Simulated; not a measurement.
# How long does r²SCAN take for Cd8Se8?

The system is a slab of composition Cd8Se8. A run at the r²SCAN level (16 atoms, 6×4×1 k mesh) needed 1.8 min, on 4 threads of an Intel Xeon at 2.3 GHz.

Cell: 16 atoms, edges of 4.303, 7.019 and 28.895 Å, angles of 90°. Single points with forces, computed with an electronic-structure code. Settings: no spin polarisation. Each run used 4 threads of an Intel Xeon at 2.3 GHz.
- PBEsol (plane waves to 420 eV with PAW (an earlier set); 4×2×1 mesh): 22 s; gap 1.01 eV, largest force 0.015 eV/Å
- r²SCAN (plane waves to 500 eV with PAW (an earlier set); 6×4×1 mesh): 1.8 min; gap 1.48 eV, largest force 0.129 eV/Å

No cost ratio is given, since the runs differ in settings.

Another structure of this composition, at the start: 16 atoms, edges of 7.079, 7.517 and 20.510 Å, angles of 90°. Relaxation of the atoms, computed with an electronic-structure code. Further output: fields on a grid. Settings: plane waves to 500 eV with PAW (an earlier set); a 4×4×1 k mesh; no spin polarisation. r²SCAN took 15 min on 4 threads of an Intel Xeon Platinum 8259CL (Cascade Lake). Result: gap 1.98 eV.

The r²SCAN (single point) run was launched with `dft run input.yaml --threads 4 --pin off --max-ram 6144MiB --backend cpu --events-out ev --progress --plain --runs-dir out`.

Times are wall-clock times, each measured once on a host shared with other jobs, which makes it rough. The program was a development build of December 2026, and later builds may differ in speed. Gaps lie between the cell's highest filled and lowest empty level on the k mesh. Results belong to these settings; their convergence is not shown here.
